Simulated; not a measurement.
# Timings for C2H3NSn: HF and r²SCAN

C2H3NSn has 7 atoms, and is taken here as neutral and with spin multiplicity 1. A run at the r²SCAN-D4/def2-SVP level (83 basis functions) finished in 1.3 s, on 2 threads of an Arm Neoverse V1. Every run below took under ten seconds.

Neighbour distances include: Sn–C 2.19 Å, C–N 1.21 Å, C–C 1.30 Å, Sn–H 1.82 Å. Single points, computed with an electronic-structure code. Each run used 2 threads of an Arm Neoverse V1.
- r²SCAN-D4 (def2-SVP, 83 functions; no search from other starts; core potential): 1.3 s; energy −346.89973 hartree
- HF (STO-3G, 45 functions): 0.34 s; energy −6093.44442 hartree

No ratio is drawn from the two times, since the runs differ in settings.

The r²SCAN-D4/def2-SVP run was launched with `dft run input.yaml --threads 2 --pin off --max-ram 4350MiB --events-out events.jsonl --progress --plain --runs-dir runs`.

Each time is the wall time of a single run on a shared host, where other jobs can slow it. The program was a development build of December 2026, and later builds may differ in speed. Unless noted, its times include a search for a lower state from other starts. Results belong to these settings; their convergence is not shown here.
